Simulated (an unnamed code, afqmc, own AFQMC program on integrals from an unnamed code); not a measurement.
# CH4Cl at 12 levels of theory: results, times and hardware

CH4Cl has 6 atoms, and is taken here as neutral and with spin multiplicity 2.

Neighbour distances: Cl–H 1.42 Å, C–H 1.08 to 1.28 Å. The geometry need not be a minimum. Single points, computed with the unnamed code.

| Method | Basis | Energy (hartree) | Correlation energy (hartree) | Wall time | Hardware | Notes |
| --- | --- | --- | --- | --- | --- | --- |
| PBE | cc-pVDZ (52 functions) | −500.38259 | – | 1.7 s | 1 thread, AMD EPYC 7R13 (Zen 3) | unrestricted |
| r²SCAN | cc-pVDZ (52 functions) | −500.58019 | – | 3.6 s | 1 thread, AMD EPYC 7R13 (Zen 3) | unrestricted |
| HF | cc-pVDZ (52 functions) | −499.61833 | – | 0.53 s | 1 thread, AMD EPYC 7R13 (Zen 3) | unrestricted |
| B3LYP | cc-pVDZ (52 functions) | −500.65312 | – | 1.9 s | 1 thread, AMD EPYC 7R13 (Zen 3) | unrestricted |
| PBE0 | cc-pVDZ (52 functions) | −500.43097 | – | 2.1 s | 1 thread, AMD EPYC 7R13 (Zen 3) | unrestricted |
| ωB97M-V | cc-pVDZ (52 functions) | −500.56507 | – | 7.5 s | 1 thread, AMD EPYC 7R13 (Zen 3) | unrestricted |
| B2PLYP | cc-pVDZ (52 functions) | −500.42957 | – | 2.4 s | 1 thread, AMD EPYC 7R13 (Zen 3) | 6 frozen orbitals; unrestricted |
| RPA@PBE | cc-pVDZ (52 functions) | −500.10612 | −0.50473 | 2.5 s | 1 thread, AMD EPYC 7R13 (Zen 3) | 6 frozen orbitals; unrestricted |
| SC-NEVPT2(3,3) | cc-pVDZ (52 functions) | −499.91148 | – | 3.5 s | 1 thread, AMD EPYC 7R13 (Zen 3) | frozen core; restricted open-shell |
| CCSD(T) | cc-pVDZ (52 functions) | −499.95199 | −0.33366 | 4.3 s | 1 thread, AMD EPYC 7R13 (Zen 3) | 6 frozen orbitals; unrestricted |
| CCSD(T) | def2-QZVPP (247 functions) | −500.12124 | −0.46563 | 13 s | 1 × NVIDIA H100 + 1 thread, AMD EPYC 7R13 (Zen 3) | 6 frozen orbitals; unrestricted |
| CCSDT(Q) | cc-pVDZ (52 functions) | −499.95326 | −0.33493 | 6.0 s | 1 × NVIDIA H100 + 2 threads, AMD EPYC 7R13 (Zen 3) | 6 frozen orbitals; unrestricted |

No ratio to PBE/cc-pVDZ is drawn for the higher levels, because of different hardware or settings or searches for a lower state. CCSDT(Q)/cc-pVDZ lies 1.27 millihartree below CCSD(T)/cc-pVDZ. A busy host probably lengthened several of these runs.

The geometry is the same as above. Single point, run with afqmc (an in-house AFQMC program). Settings: cc-pVTZ (120 functions); unrestricted; 15 correlated electrons; integrals made beforehand. AFQMC/CISD (phaseless, with the CISD trial state; statistical error 0.22 millihartree) on one NVIDIA H100 GPU and 2 threads of an AMD EPYC 7R13 (Zen 3). Result: energy −500.08273 hartree.

The AFQMC/CISD/cc-pVTZ run was launched with `afqmc ham --method phaseless --trial cisd --walkers 600 --populations 10 --least-time 60 --time-step 0.005 --steps-per-block 50 --equilibration-blocks 28 --max-blocks 4000 --target-error 0.00023 --factor-cut 1e-05 --start spin_pure --seed 2313 --release-times 0.24,0.51,0.99,1.5 --release-step 0.03 --release-every 4 --taylor-order 6`.

Times are wall-clock times, each measured once on a host shared with other jobs, which makes it rough. Other jobs may have used the GPU too. The times of the unnamed code are those of a development build of December 2026. Unless noted, its times include a search for a lower state from other starts. Results belong to these settings; their convergence is not shown here.
